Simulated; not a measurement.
# How long does RPA@PBE take for WPt3?

WPt3 has 4 atoms, and is taken here as neutral and with spin multiplicity 5, which need not be its ground state. A run at the RPA@PBE/def2-TZVP level (160 basis functions) took 24 s, on 4 threads of an Arm Neoverse N1, building on an earlier run. Every run below took under five minutes.

Neighbour distances: Pt–Pt 2.67 Å, W–Pt 2.27 to 2.46 Å. Single points, run with an electronic-structure code. Settings: def2-TZVP (160 functions); unrestricted; no search from other starts; core potential; started from an earlier run. Hardware for each run: 4 threads of an Arm Neoverse N1.

| Method | Energy (hartree) | Correlation energy (hartree) | Wall time | Notes |
| --- | --- | --- | --- | --- |
| PBE-D4 | −425.34182 | – | 23 s |  |
| B97M-V | −425.05037 | – | 1.8 min |  |
| r²SCAN-D4 | −425.33253 | – | 24 s |  |
| BHLYP-D4 | −424.49667 | – | 31 s |  |
| PBE0-D4 | −425.07379 | – | 37 s |  |
| B2PLYP | −424.41812 | – | 35 s | no frozen orbitals |
| MP2 | −423.27678 | −1.69463 | 22 s | no frozen orbitals |
| RPA@PBE | −423.71477 | −2.29738 | 24 s | no frozen orbitals |

No ratio to PBE-D4 is drawn for the higher levels, because of a start from an earlier run. ⟨S²⟩ of the unrestricted determinant reaches 7.15, against 6.00 for a pure spin state.

The RPA@PBE run was launched with `dft run in.yaml --threads 4 --pin off --events-out ev --progress --plain --max-ram 3916MiB`.

Times are wall-clock times, each measured once on a shared host, where other jobs can slow it. The times of the program are those of a development build of December 2026. Results belong to these settings; their convergence is not shown here.
